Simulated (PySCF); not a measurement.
# Timings for C4H6O2Si: HCTH407 and PBE0

C4H6O2Si (SMILES [SiH3]Oc1ccoc1) has 13 atoms, and is taken here as neutral and with spin multiplicity 1. An NMR calculation at the PBE0/pcSseg-1 level (156 basis functions) finished in 21 s in PySCF, on 1 thread of an Arm Neoverse V1. Every run below took under a minute.

Neighbour distances include: Si–O 1.63 Å, C–O 1.34 to 1.35 Å, C–C 1.36 to 1.42 Å, Si–H 1.45 to 1.47 Å. NMR calculations with field gradients and fields on a grid, computed with PySCF 2.14.0 (with in-house routines). Settings: pcSseg-1 (156 functions); density fitting. Each one ran with 1 thread of an Arm Neoverse V1.

| Method | Mean C shielding (ppm) | Mean H shielding (ppm) | HOMO–LUMO gap (eV) | Wall time | Notes |
| --- | --- | --- | --- | --- | --- |
| HCTH407 | 55.1 | 25.67 | 4.60 | 33 s | also a triplet excitation |
| PBE0 | 51.9 | 25.64 | 6.53 | 21 s |  |

No ratio is drawn from the two times, since the runs differ in settings.

Times are wall-clock times, each measured once on a shared host, where other jobs can slow it. Results belong to these settings; their convergence is not shown here.
